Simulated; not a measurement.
# The cost of calculations on Na32H33

The system is a supercell of composition Na32H33. A run at the HSE06 level (65 atoms, 1×1×1 shifted k mesh) finished in 4.9 min, on 7 threads of an Arm Neoverse V2.

Cell: 65 atoms, edges of 9.586 Å, angles of 90°, 13.55 Å³ per atom. Single point with forces, populations and analysis of states, computed with an electronic-structure code. Settings: plane waves to 420 eV with PAW; a 1×1×1 shifted k mesh; spin-polarised; symmetry off. HSE06 took 4.9 min on 7 threads of an Arm Neoverse V2. Result: largest force 0.139 eV/Å.

At one k point in this cell, the results of HSE06 may be off.

Starting cell: 65 atoms, edges of 9.586 Å, angles of 90°, 13.55 Å³ per atom. Its atoms' positions may differ from those above. Relaxation of the atoms, run with an electronic-structure code. Further output: populations. Settings: plane waves to 420 eV with PAW; a 1×1×1 shifted k mesh; spin-polarised; symmetry off. PBEsol took 9.4 s on one NVIDIA GB300 GPU and 8 threads of an Arm Neoverse V2. Result: gap 0.99 eV, net moment 1.00 μB.

The HSE06 run was launched with `dft run in.yaml --threads 7 --pin off --max-ram 13300MiB --runs-dir r --events-out ev --progress --plain`.

Each time is the wall time of a single run on a shared host, where other jobs can slow it. Other jobs may have used the GPU too. The times of the program are those of a development build of December 2026. With spin, its times can include a search for a lower state. Gaps lie between the cell's highest filled and lowest empty level on the k mesh. The results hold for the settings shown, and need not be converged.
